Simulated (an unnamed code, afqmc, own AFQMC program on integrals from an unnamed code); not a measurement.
# The cost of calculations on BPN

BPN has 3 atoms, and is taken here as neutral and with spin multiplicity 4, which need not be its ground state. A run at the CCSD(T)/def2-QZVPP level (184 basis functions) finished in 19 s in the unnamed code, on one NVIDIA H100 GPU and 1 thread of an AMD EPYC 7R13 (Zen 3).

Neighbour distances: B–P 1.84 Å, B–N 1.33 Å. Single points, computed with the unnamed code.

| Method | Basis | Energy (hartree) | Correlation energy (hartree) | Wall time | Hardware | Notes |
| --- | --- | --- | --- | --- | --- | --- |
| PBE | cc-pVDZ (46 functions) | −420.54635 | – | 13 s | 1 thread, Intel Xeon at 2.5 GHz | unrestricted |
| r²SCAN | cc-pVDZ (46 functions) | −420.73867 | – | 10 s | 1 thread, Arm Neoverse V1 | unrestricted |
| HF | cc-pVDZ (46 functions) | −419.79497 | – | 11 s | 1 thread, Intel Xeon at 2.5 GHz | unrestricted |
| B3LYP | cc-pVDZ (46 functions) | −420.82787 | – | 14 s | 1 thread, Intel Xeon at 2.5 GHz | unrestricted |
| r²SCAN0 | cc-pVDZ (46 functions) | −420.72599 | – | 21 s | 1 thread, Intel Xeon at 2.5 GHz | unrestricted |
| ωB97X-V | cc-pVDZ (46 functions) | −420.71997 | – | 24 s | 1 thread, Intel Xeon at 2.5 GHz | unrestricted |
| B2PLYP | cc-pVDZ (46 functions) | −420.59837 | – | 18 s | 1 thread, Intel Xeon at 2.5 GHz | 7 frozen orbitals; unrestricted |
| MP2 | cc-pVDZ (46 functions) | −420.05525 | −0.27914 | 25 s | 1 thread, Intel Xeon at 2.5 GHz | 7 frozen orbitals; restricted open-shell |
| RPA@PBE | cc-pVDZ (46 functions) | −420.24245 | −0.48170 | 19 s | 1 thread, Intel Xeon at 2.5 GHz | 7 frozen orbitals; unrestricted |
| CCSD(T) | def2-TZVPP (104 functions) | −420.20150 | −0.38106 | 31 s | 1 × NVIDIA H100 + 2 threads, AMD EPYC 7R13 (Zen 3) | 7 frozen orbitals; unrestricted |
| CCSD(T) | def2-QZVPP (184 functions) | −420.23672 | −0.40393 | 19 s | 1 × NVIDIA H100 + 1 thread, AMD EPYC 7R13 (Zen 3) | 7 frozen orbitals; unrestricted |
| CCSDT(Q) | cc-pVDZ (46 functions) | −420.10544 | −0.31047 | 2.5 min | 1 thread, Intel Xeon at 2.5 GHz | 7 frozen orbitals; unrestricted |

No ratio to PBE/cc-pVDZ is drawn for the higher levels, because of different hardware or settings or searches for a lower state. ⟨S²⟩ of the unrestricted determinant reaches 3.98, against 3.75 for a pure spin state. A busy host probably lengthened several of these runs.

The geometry is the same as above. Single point, computed with afqmc (an in-house AFQMC program). Settings: cc-pVDZ (46 functions); unrestricted; 13 correlated electrons; integrals made beforehand. AFQMC/HF (phaseless, with the HF trial state; statistical error 2.49 millihartree) result: energy −420.10062 hartree.

The CCSD(T)/def2-QZVPP run was launched with `dft run in.yaml --threads 1 --pin off --events-out ev --progress --plain --max-ram 16896MiB --backend cuda --devices 0, --max-vram 18GiB`.

Times are wall-clock times, each measured once on a host shared with other jobs, which makes it rough. Other jobs may have used the GPU too. The unnamed code was a development build of December 2026, and later builds may differ in speed. Unless noted, its times include a search for a lower state from other starts. The results hold for the settings shown, and need not be converged.
